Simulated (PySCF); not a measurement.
# The cost of calculations on C6H6F2O

C6H6F2O (SMILES O=C=C(F)C1CC(F)C1) has 15 atoms, and is taken here as neutral and with spin multiplicity 1. An NMR calculation at the PBE0/pcSseg-1 level (183 basis functions) took 24 s in PySCF, on 1 thread of an Arm Neoverse V2. Every run below took under a minute.

Neighbour distances: C–F 1.36 to 1.37 Å, C–O 1.16 Å, C–C 1.30 to 1.54 Å, C–H 1.09 Å. NMR calculations with field gradients, run with PySCF 2.14.0 (with in-house routines). Settings: pcSseg-1 (183 functions); density fitting. Each one ran with 1 thread of an Arm Neoverse V2.

| Method | Mean C shielding (ppm) | Mean H shielding (ppm) | HOMO–LUMO gap (eV) | Wall time | Notes |
| --- | --- | --- | --- | --- | --- |
| LC-ωPBE | 98.6 | 28.70 | 9.86 | 39 s |  |
| PBE0 | 94.5 | 28.55 | 4.74 | 24 s | also a triplet excitation |

No ratio is drawn from the two times, since the runs differ in settings.

Times are wall-clock times, each measured once on a shared host, where other jobs can slow it. Results belong to these settings; their convergence is not shown here.
